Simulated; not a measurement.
# The cost of calculations on SeF2

SeF2 has 3 atoms, and is taken here with a charge of −1 and with spin multiplicity 2. A run at the CCSD(T)/def2-TZVPD level (137 basis functions) finished in 25 s, on 4 threads of an Arm Neoverse V2, building on an earlier run.

Neighbour distances: Se–F 1.74 Å. Single points, computed with an electronic-structure code. Settings: def2-TZVPD (137 functions); unrestricted. Each run used 4 threads of an Arm Neoverse V2.
- PBE-D4 (no search from other starts; started from an earlier run): 1.8 s; energy −2600.77508 hartree
- r²SCAN-D4 (no search from other starts; started from an earlier run): 3.9 s; energy −2601.21721 hartree
- PBE0-D4: 2.9 s; energy −2600.83628 hartree
- CCSD(T) (11 frozen orbitals; no search from other starts; started from an earlier run): 25 s; energy −2599.57459 hartree, correlation energy −0.82108 hartree

No ratio to PBE-D4 is drawn for r²SCAN-D4, PBE0-D4 or CCSD(T), because of different settings or a start from an earlier run. The highest filled level lies above zero in at least one run, where the extra charge is then held only by the finite basis.

The CCSD(T) run was launched with `dft run in.yaml --threads 4 --pin off --events-out ev --progress --plain --max-ram 3916MiB`.

Each time is the wall time of a single run on a host shared with other jobs, which makes it rough. The times of the program are those of a development build of December 2026. Unless noted, its times include a search for a lower state from other starts. The results hold for the settings shown, and need not be converged.
